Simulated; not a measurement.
# PSe2 at 3 levels of theory: results, times and hardware

PSe2 has 3 atoms, and is taken here with a charge of −1 and with spin multiplicity 1. A run at the PBE0-D4/def2-TZVPD level (157 basis functions) finished in 2.2 s, on 4 threads of an Arm Neoverse V2, building on an earlier run. Every run below took under ten seconds.

Neighbour distances: Se–Se 2.41 Å, P–Se 2.25 Å. Single points, run with an electronic-structure code. Settings: def2-TZVPD (157 functions); no search from other starts; started from an earlier run. Hardware for each run: 4 threads of an Arm Neoverse V2.
- PBE-D4: 1.6 s; energy −5143.66748 hartree, HOMO–LUMO gap 0.08 eV
- r²SCAN-D4: 3.2 s; energy −5144.48197 hartree, HOMO–LUMO gap 0.32 eV
- PBE0-D4: 2.2 s; energy −5143.84113 hartree, HOMO–LUMO gap 1.80 eV

No ratio to PBE-D4 is drawn for r²SCAN-D4 or PBE0-D4, because of a start from an earlier run. The highest filled level lies above zero in at least one run, where the extra charge is then held only by the finite basis.

The PBE0-D4 run was launched with `dft run in.yaml --threads 4 --pin off --events-out ev --progress --plain --max-ram 3916MiB`.

Each time is the wall time of a single run on a shared host, where other jobs can slow it. The times of the program are those of a development build of December 2026. The results hold for the settings shown, and need not be converged.
